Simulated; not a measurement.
# ZrP2: results and run times by method

The system is a crystal of composition ZrP2. A relaxation of cell and atoms at the r²SCAN level (6 atoms, 4×4×4 k mesh) took 1.9 min, on 1 thread of an Arm Neoverse V2. Every run below took under five minutes.

Starting cell: 6 atoms, space group Fd-3m, edges of 5.480 Å, angles of 60°, 19.40 Å³ per atom. Relaxations of cell and atoms, computed with an electronic-structure code. Settings: a 4×4×4 k mesh; no spin polarisation.

| Method | Basis | Relaxed volume (Å³/atom) | Gap (eV) | Wall time | Hardware |
| --- | --- | --- | --- | --- | --- |
| PBE | PAW, 420 eV | 62.92 | none | 39 s | 1 thread, Intel Xeon Platinum 8375C (Ice Lake) |
| r²SCAN | PAW, 500 eV | 62.10 | none | 1.9 min | 1 thread, Arm Neoverse V2 |

No ratio is drawn from the two times, since the runs differ in hardware and settings.

The r²SCAN run was launched with `dft run input.yaml --threads 1 --pin off --max-ram 3072MiB --backend cpu --events-out ev --progress --plain --runs-dir out`.

Times are wall-clock times, each measured once on a shared host, where other jobs can slow it. The times of the program are those of a development build of December 2026. Results belong to these settings; their convergence is not shown here.
